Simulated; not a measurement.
# CH6GeO2Si: results and run times by method

CH6GeO2Si (SMILES O=C[SiH2][O][GeH3]) has 11 atoms, and is taken here as neutral and with spin multiplicity 1. A run at the CCSD(T)/def2-SVP level (122 basis functions) needed 15 s, on 2 threads of an Intel Xeon at 2.7 GHz. Every run below took under a minute.

Neighbour distances include: Ge–O 1.80 Å, Si–O 1.64 Å, Si–C 1.94 Å, C–O 1.21 Å. Single points, computed with an electronic-structure code. Each one ran with 2 threads of an Intel Xeon at 2.7 GHz.

| Method | Basis | Energy (hartree) | Correlation energy (hartree) | Wall time | Notes |
| --- | --- | --- | --- | --- | --- |
| MP2 | def2-TZVPP (267 functions) | −2556.52390 | −1.00036 | 8.4 s | 17 frozen orbitals |
| CCSD(T) | def2-SVP (122 functions) | −2555.80187 | −0.88417 | 15 s | 17 frozen orbitals |

No ratio is drawn from the two times, since the runs differ in settings.

Another geometry was used too. Neighbour distances include: Ge–O 1.75 Å, Si–O 1.62 Å, Si–C 1.92 Å, C–O 1.20 Å. Single point, computed with an electronic-structure code. Settings: def2-SVP (122 functions); no search from other starts. r²SCAN-D4 took 1.7 s on 2 threads of an Intel Xeon at 2.7 GHz. Result: energy −2558.03934 hartree.

The CCSD(T)/def2-SVP run was launched with `dft run input.yaml --threads 2 --pin off --max-ram 4350MiB --events-out events.jsonl --progress --plain --runs-dir runs`.

Times are wall-clock times, each measured once on a shared host, where other jobs can slow it. The times of the program are those of a development build of December 2026. Unless noted, its times include a search for a lower state from other starts. The results hold for the settings shown, and need not be converged.
